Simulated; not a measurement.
# The cost of calculations on BSnSiH7

BSnSiH7 has 10 atoms, and is taken here as neutral and with spin multiplicity 1. A run at the r²SCAN-D4/def2-SVP level (93 basis functions) needed 0.80 s, on 2 threads of an Intel Xeon 6975P-C (Granite Rapids). Every run below took under ten seconds.

Neighbour distances: B–Si 1.95 Å, Sn–H 1.83 to 1.88 Å, Si–H 1.47 to 1.48 Å, B–H 1.19 to 1.26 Å. No bond of normal length joins BSiH5 and SnH2, which come within 2.24 Å. Single points, run with an electronic-structure code. Each run used 2 threads of an Intel Xeon 6975P-C (Granite Rapids).
- r²SCAN-D4 (def2-SVP, 93 functions; no search from other starts; core potential): 0.80 s; energy −532.66969 hartree, HOMO–LUMO gap 3.15 eV
- HF (STO-3G, 48 functions): 0.26 s; energy −6277.18927 hartree

No ratio is drawn from the two times, since the runs differ in settings.

The r²SCAN-D4/def2-SVP run was launched with `dft run input.yaml --threads 2 --pin off --max-ram 4350MiB --events-out events.jsonl --progress --plain --runs-dir runs`.

Times are wall-clock times, each measured once on a shared host, where other jobs can slow it. The times of the program are those of a development build of December 2026. Unless noted, its times include a search for a lower state from other starts. Results belong to these settings; their convergence is not shown here.
